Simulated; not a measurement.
# Timings for Ge4H10: PBE, CCSD(T) and more

Ge4H10 has 14 atoms, and is taken here as neutral and with spin multiplicity 1. A run at the CCSD(T)/def2-TZVPP level (332 basis functions) took 8.0 s, on one NVIDIA H100 GPU and 4 threads of an AMD EPYC 7R13 (Zen 3).

Neighbour distances: Ge–Ge 2.42 Å, Ge–H 1.54 Å. The geometry need not be a minimum. Single points, run with an electronic-structure code. Each run used one NVIDIA H100 GPU and 4 threads of an AMD EPYC 7R13 (Zen 3).

| Method | Basis | Energy (hartree) | Correlation energy (hartree) | HOMO–LUMO gap (eV) | Wall time | Notes |
| --- | --- | --- | --- | --- | --- | --- |
| LDA | def2-TZVPP (332 functions) | −8301.31259 | – | – | 1.7 s |  |
| PBE-D4 | def2-TZVPP (332 functions) | −8312.76740 | – | – | 1.8 s |  |
| B97M-V | def2-TZVPP (332 functions) | −8312.49637 | – | – | 2.3 s |  |
| r²SCAN-D4 | def2-TZVPP (332 functions) | −8314.00697 | – | – | 2.0 s |  |
| B3LYP-D4 | def2-TZVPP (332 functions) | −8314.25967 | – | – | 1.6 s |  |
| PBE0-D4 | def2-TZVPP (332 functions) | −8312.99821 | – | 7.62 | 1.8 s |  |
| ωB97M-V | def2-TZVPP (332 functions) | −8313.53743 | – | – | 3.7 s |  |
| B2PLYP | def2-TZVPP (332 functions) | −8312.55079 | – | – | 2.9 s | 36 frozen orbitals |
| MP2 | def2-QZVPP (656 functions) | −8309.58722 | −2.11581 | – | 5.5 s | 36 frozen orbitals |
| RPA@PBE | def2-TZVPP (332 functions) | −8308.92432 | −1.73339 | – | 2.6 s | 36 frozen orbitals |
| CCSD(T) | def2-TZVPP (332 functions) | −8308.44648 | −1.14314 | – | 8.0 s | 36 frozen orbitals |

No ratio to PBE-D4/def2-TZVPP is drawn for the higher levels, because of different settings or a GPU on a shared host.

The CCSD(T)/def2-TZVPP run was launched with `dft run in.yaml --threads 4 --pin off --events-out ev --progress --plain --max-ram 63488MiB --backend cuda --devices 0, --max-vram 37GiB`.

Times are wall-clock times, each measured once on a host shared with other jobs, which makes it rough. Other jobs may have used the GPU too. The times of the program are those of a development build of December 2026. Unless noted, its times include a search for a lower state from other starts. The results hold for the settings shown, and need not be converged.
